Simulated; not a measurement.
The cost of calculations on C3H6S3

C3H6S3 has 12 atoms, and is taken here with a charge of +1 and with spin multiplicity 2. A run at the CCSD(T)/def2-TZVPP level (303 basis functions) needed 26 s, on one NVIDIA H100 GPU and 2 threads of an AMD EPYC 7R13 (Zen 3).

Neighbour distances: C–S 1.80 Å, C–H 1.09 Å. Single points, computed with an electronic-structure code. Settings: unrestricted. Hardware for each run: one NVIDIA H100 GPU and 2 threads of an AMD EPYC 7R13 (Zen 3).

Method     Basis                       Energy (hartree)  Correlation energy (hartree)  Wall time  Notes
PBE-D4     def2-TZVPP (303 functions)  −1311.63114       –                             14 s
r²SCAN-D4  def2-TZVPP (303 functions)  −1312.13118       –                             14 s
B3LYP-D4   def2-TZVPP (303 functions)  −1312.34586       –                             16 s
PBE0-D4    def2-TZVPP (303 functions)  −1311.72896       –                             16 s
ωB97M-V    def2-TZVPP (303 functions)  −1312.14261       –                             16 s
B2PLYP     def2-TZVPP (303 functions)  −1311.77446       –                             11 s       18 frozen orbitals
MP2        def2-QZVPP (561 functions)  −1310.57777       −1.07240                      17 s       18 frozen orbitals
CCSD(T)    def2-TZVPP (303 functions)  −1310.58563       −1.11928                      26 s       18 frozen orbitals

No ratio to PBE-D4/def2-TZVPP is drawn for the higher levels, because of different settings or searches for a lower state.

The CCSD(T)/def2-TZVPP run was launched with:
    dft run in.yaml --threads 2 --pin off --events-out ev --progress --plain --max-ram 22528MiB --backend cuda --devices 0, --max-vram 18GiB

Each time is the wall time of a single run on a host shared with other jobs, which makes it rough. Other jobs may have used the GPU too. The program was a development build of December 2026, and later builds may differ in speed. Unless noted, its times include a search for a lower state from other starts. The results hold for the settings shown, and need not be converged.
